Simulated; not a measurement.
# What PBE and r²SCAN cost for Hg3Cd

The system is a crystal of composition Hg3Cd. A run at the r²SCAN level (8 atoms, 6×6×6 k mesh) took 89 s, on 2 threads of an Intel Xeon at 2.5 GHz (Skylake/Cascade Lake). Every run below took under five minutes.

Cell: 8 atoms, space group P6_3/mmc, edges of 6.574, 6.574 and 5.318 Å, angles of 90°, 90° and 120°, 24.88 Å³ per atom. Single points with forces and stress, computed with an electronic-structure code. Settings: no spin polarisation.

| Method | Basis | k mesh | Gap (eV) | Pressure (GPa) | Largest force (eV/Å) | Wall time | Hardware | Notes |
| --- | --- | --- | --- | --- | --- | --- | --- | --- |
| PBE | PAW, 420 eV | 3×3×4 | none | 1.6 | 0.074 | 7.2 s | 1 thread, Arm Neoverse V2 |  |
| PBEsol | PAW, 420 eV | 6×6×6 | none | −2.9 | 0.002 | 57 s | 2 threads, Intel Xeon at 2.5 GHz (Skylake/Cascade Lake) | also Bader charges and fields on a grid |
| r²SCAN | PAW, 500 eV | 6×6×6 | none | −0.3 | 0.012 | 89 s | 2 threads, Intel Xeon at 2.5 GHz (Skylake/Cascade Lake) | also Bader charges and fields on a grid |

No ratio to PBE is drawn for r²SCAN, since the runs differ in hardware and settings.

The r²SCAN run was launched with `dft run input.yaml --threads 2 --pin off --max-ram 4096MiB --backend cpu --events-out ev --progress --plain --runs-dir out`.

Times are wall-clock times, each measured once on a shared host, where other jobs can slow it. The times of the program are those of a development build of December 2026. Results belong to these settings; their convergence is not shown here.
